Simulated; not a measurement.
# How long does r²SCAN take for InGaNH3S?

InGaNH3S has 7 atoms, and is taken here as neutral and with spin multiplicity 1. A run at the r²SCAN-D4/def2-SVP level (105 basis functions) finished in 1.2 s, on 2 threads of an Intel Xeon 6975P-C (Granite Rapids). Every run below took under ten seconds.

Neighbour distances include: In–S 2.73 Å, In–N 2.63 Å, Ga–S 2.57 Å, N–S 1.79 Å. No bond of normal length joins InGaNH2S and H, which come within 2.16 Å. Single points, run with an electronic-structure code. Each run used 2 threads of an Intel Xeon 6975P-C (Granite Rapids).
- r²SCAN-D4 (def2-SVP, 105 functions; no search from other starts; core potential): 1.2 s; energy −2569.33276 hartree, HOMO–LUMO gap 2.69 eV
- HF (STO-3G, 62 functions): 3.3 s; energy −8032.25880 hartree

No ratio is drawn from the two times, since the runs differ in settings.

The r²SCAN-D4/def2-SVP run was launched with `dft run input.yaml --threads 2 --pin off --max-ram 4350MiB --events-out events.jsonl --progress --plain --runs-dir runs`.

Each time is the wall time of a single run on a host shared with other jobs, which makes it rough. The times of the program are those of a development build of December 2026. Unless noted, its times include a search for a lower state from other starts. The results hold for the settings shown, and need not be converged.
